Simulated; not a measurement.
# The cost of calculations on CGeISn

CGeISn (SMILES [Ge+]#[C][Sn][I]) has 4 atoms, and is taken here with a charge of +1 and with spin multiplicity 1. A run at the r²SCAN-D4/def2-SVP level (98 basis functions) took 4.8 s, on 1 thread of an Intel Xeon at 2.5 GHz (Skylake/Cascade Lake). Every run below took under a minute.

Neighbour distances: Sn–I 2.72 Å, Sn–C 2.14 Å, Ge–C 1.78 Å. Single points, computed with an electronic-structure code. Hardware for each run: 1 thread of an Intel Xeon at 2.5 GHz (Skylake/Cascade Lake).

| Method | Basis | Energy (hartree) | Wall time | Notes |
| --- | --- | --- | --- | --- |
| r²SCAN-D4 | def2-SVP (98 functions) | −2626.62609 | 4.8 s | no search from other starts; core potential |
| HF | STO-3G (77 functions) | −14902.82773 | 18 s |  |

No ratio is drawn from the two times, since the runs differ in settings.

The r²SCAN-D4/def2-SVP run was launched with `dft run input.yaml --threads 1 --pin off --max-ram 2610MiB --events-out events.jsonl --progress --plain --runs-dir runs`.

Times are wall-clock times, each measured once on a host shared with other jobs, which makes it rough. The program was a development build of December 2026, and later builds may differ in speed. Unless noted, its times include a search for a lower state from other starts. The results hold for the settings shown, and need not be converged.
